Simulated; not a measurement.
CH2Si2Sn: results and run times by method

CH2Si2Sn has 6 atoms, and is taken here as neutral and with spin multiplicity 1. A run at the r²SCAN-D4/def2-SVP level (86 basis functions) finished in 3.6 s, on 1 thread of an Arm Neoverse V2. Every run below took under ten seconds.

Neighbour distances: Sn–Si 2.65 Å, Si–C 1.94 Å, C–H 1.09 to 1.10 Å. Single points, run with an electronic-structure code. Hardware for each run: 1 thread of an Arm Neoverse V2.

Method     Basis                    Energy (hartree)  Wall time  Notes
r²SCAN-D4  def2-SVP (86 functions)  −832.27986        3.6 s      no search from other starts; core potential
HF         STO-3G (52 functions)    −6572.91579       0.89 s

No ratio is drawn from the two times, since the runs differ in settings.

The r²SCAN-D4/def2-SVP run was launched with:
    dft run input.yaml --threads 1 --pin off --max-ram 2610MiB --events-out events.jsonl --progress --plain --runs-dir runs

Times are wall-clock times, each measured once on a host shared with other jobs, which makes it rough. The times of the program are those of a development build of December 2026. Unless noted, its times include a search for a lower state from other starts. Results belong to these settings; their convergence is not shown here.
